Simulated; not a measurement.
C4H8Li at 2 levels of theory: results, times and hardware

C4H8Li (SMILES [CH2][CH]1[Li]<-[CH2]1C) has 13 atoms, and is taken here as neutral and with spin multiplicity 2. A run at the r²SCAN-D4/def2-SVP level (105 basis functions) finished in 5.1 s, on 2 threads of an Arm Neoverse V1.

Neighbour distances: C–C 1.35 to 1.53 Å, Li–C 2.15 to 2.45 Å, C–H 1.08 to 1.10 Å. Single points, run with an electronic-structure code. Settings: unrestricted. Each run used 2 threads of an Arm Neoverse V1.

Method     Basis                     Energy (hartree)  Wall time  Notes
r²SCAN-D4  def2-SVP (105 functions)  −164.46148        5.1 s      no search from other starts
HF         STO-3G (33 functions)     −161.55813        0.38 s

No cost ratio is given, since the runs differ in settings. ⟨S²⟩ of the unrestricted determinant reaches 1.01, against 0.75 for a pure spin state.

The r²SCAN-D4/def2-SVP run was launched with:
    dft run input.yaml --threads 2 --pin off --max-ram 4350MiB --events-out events.jsonl --progress --plain --runs-dir runs

Times are wall-clock times, each measured once on a shared host, where other jobs can slow it. The program was a development build of December 2026, and later builds may differ in speed. Unless noted, its times include a search for a lower state from other starts. Results belong to these settings; their convergence is not shown here.
